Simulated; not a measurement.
# Cu4O2: results and run times by method

Cu4O2 has 6 atoms, and is taken here with a charge of +1 and with spin multiplicity 2. A run at the PBE0-D4/def2-TZVP level (242 basis functions) needed 37 s, on 4 threads of an Arm Neoverse V1. Every run below took under a minute.

Neighbour distances: Cu–Cu 2.29 to 2.72 Å, Cu–O 1.77 to 1.94 Å. Single points, run with an electronic-structure code. Settings: def2-TZVP (242 functions); unrestricted; no search from other starts. Each one ran with 4 threads of an Arm Neoverse V1.

| Method | Energy (hartree) | Wall time | Notes |
| --- | --- | --- | --- |
| PBE-D4 | −6711.29097 | 14 s | started from an earlier run |
| BHLYP-D4 | −6712.02310 | 32 s | started from an earlier run |
| PBE0-D4 | −6711.22428 | 37 s |  |

No ratio to PBE-D4 is drawn for BHLYP-D4 or PBE0-D4, because of different settings or a start from an earlier run.

The PBE0-D4 run was launched with `dft run in.yaml --threads 4 --pin off --events-out ev --progress --plain --max-ram 4787MiB`.

Times are wall-clock times, each measured once on a host shared with other jobs, which makes it rough. The program was a development build of December 2026, and later builds may differ in speed. The results hold for the settings shown, and need not be converged.
